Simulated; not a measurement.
# The cost of calculations on GaH2BrCl2

GaH2BrCl2 has 6 atoms, and is taken here as neutral and with spin multiplicity 1. A run at the CCSD(T)/def2-TZVPP level (208 basis functions) needed 56 s, on 8 threads of an Arm Neoverse V2. Every run below took under a minute.

Neighbour distances: Ga–Br 2.89 Å, Ga–Cl 2.14 Å, Br–H 1.42 Å, Ga–H 1.55 Å. The geometry need not be a minimum. Single points, computed with an electronic-structure code. Each run used 8 threads of an Arm Neoverse V2.

| Method | Basis | Energy (hartree) | Correlation energy (hartree) | HOMO–LUMO gap (eV) | Wall time | Notes |
| --- | --- | --- | --- | --- | --- | --- |
| LDA | def2-TZVPP (208 functions) | −5411.17613 | – | – | 0.65 s |  |
| PBE-D4 | def2-TZVPP (208 functions) | −5419.70037 | – | – | 0.95 s |  |
| B97M-V | def2-TZVPP (208 functions) | −5419.68778 | – | – | 3.4 s |  |
| r²SCAN-D4 | def2-TZVPP (208 functions) | −5420.67160 | – | – | 2.1 s |  |
| HF | STO-3G (56 functions) | −5356.00022 | – | – | 0.15 s |  |
| B3LYP-D4 | def2-TZVPP (208 functions) | −5420.87393 | – | – | 1.5 s |  |
| PBE0-D4 | def2-TZVPP (208 functions) | −5419.90569 | – | 7.59 | 1.8 s |  |
| ωB97M-V | def2-TZVPP (208 functions) | −5420.45759 | – | – | 4.5 s |  |
| PBE-QIDH | def2-TZVPP (208 functions) | −5419.09161 | – | – | 2.6 s | 28 frozen orbitals |
| MP2 | def2-QZVPP (378 functions) | −5417.58944 | −1.49777 | – | 8.0 s | 28 frozen orbitals |
| RPA@PBE | def2-TZVPP (208 functions) | −5417.31089 | −1.40535 | – | 2.0 s | 28 frozen orbitals |
| CCSD(T) | def2-TZVPP (208 functions) | −5416.94268 | −0.96610 | – | 56 s | 28 frozen orbitals |

With matching settings and hardware, PBE-QIDH/def2-TZVPP took about 0.79 times as long as B97M-V/def2-TZVPP, RPA@PBE/def2-TZVPP about 0.60 times and CCSD(T)/def2-TZVPP about 17 times. A ratio under one can come from fewer iterations or a quieter host. No ratio to B97M-V/def2-TZVPP is drawn for MP2/def2-QZVPP, since the runs differ in settings.

The CCSD(T)/def2-TZVPP run was launched with `dft run in.yaml --threads 8 --pin off --events-out ev --progress --plain --max-ram 19148MiB`.

Times are wall-clock times, each measured once on a host shared with other jobs, which makes it rough. The times of the program are those of a development build of December 2026. Unless noted, its times include a search for a lower state from other starts. The results hold for the settings shown, and need not be converged.
